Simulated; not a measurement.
How long does full CI take for BeAs?

BeAs has 2 atoms, and is taken here with a charge of +1 and with spin multiplicity 1. A run at the full CI/cc-pVDZ level (41 basis functions) finished in 12 s, on 1 thread of an Arm Neoverse V1. Every run below took under a minute.

Neighbour distances: Be–As 2.10 Å. The geometry need not be a minimum. Single points, computed with an electronic-structure code. Hardware for each run: 1 thread of an Arm Neoverse V1.

Method          Basis                   Energy (hartree)  Correlation energy (hartree)  Wall time  Notes
BLYP            cc-pVDZ (41 functions)  −2250.25360       –                             7.5 s      unrestricted
PBE             cc-pVDZ (41 functions)  −2249.83274       –                             8.0 s      unrestricted
r²SCAN          cc-pVDZ (41 functions)  −2250.18037       –                             14 s       unrestricted
HF              cc-pVDZ (41 functions)  −2248.47278       –                             1.6 s      unrestricted
B3LYP           cc-pVDZ (41 functions)  −2250.24892       –                             4.8 s      unrestricted
PBE0            cc-pVDZ (41 functions)  −2249.90221       –                             4.8 s      unrestricted
ωB97M-V         cc-pVDZ (41 functions)  −2250.07386       –                             15 s       unrestricted
PBE-QIDH        cc-pVDZ (41 functions)  −2249.51332       –                             4.5 s      15 frozen orbitals; unrestricted
MP2             cc-pVDZ (41 functions)  −2248.55432       −0.08161                      2.5 s      15 frozen orbitals; unrestricted; density fitting
RPA@PBE         cc-pVDZ (41 functions)  −2248.64024       −0.18686                      11 s       15 frozen orbitals; unrestricted
SC-NEVPT2(2,2)  cc-pVDZ (41 functions)  −2248.53882       –                             1.8 s      frozen core
CCSD(T)         cc-pVTZ (73 functions)  −2248.65593       −0.15511                      1.7 s      15 frozen orbitals; unrestricted; no search from other starts
full CI         cc-pVDZ (41 functions)  −2248.56483       –                             12 s       15 frozen orbitals

On like hardware and at like settings, full CI/cc-pVDZ took about 6.5 times as long as SC-NEVPT2(2,2)/cc-pVDZ. No ratio to SC-NEVPT2(2,2)/cc-pVDZ is drawn for CCSD(T)/cc-pVTZ, since the runs differ in settings. ⟨S²⟩ of the unrestricted determinant reaches 1.02, against 0.00 for a pure spin state.

The full CI/cc-pVDZ run was launched with:
    dft run in.yaml --threads 1 --pin off --events-out ev --progress --plain --max-ram 2393MiB

Times are wall-clock times, each measured once on a shared host, where other jobs can slow it. The program was a development build of December 2026, and later builds may differ in speed. Unless noted, its times include a search for a lower state from other starts. Results belong to these settings; their convergence is not shown here.
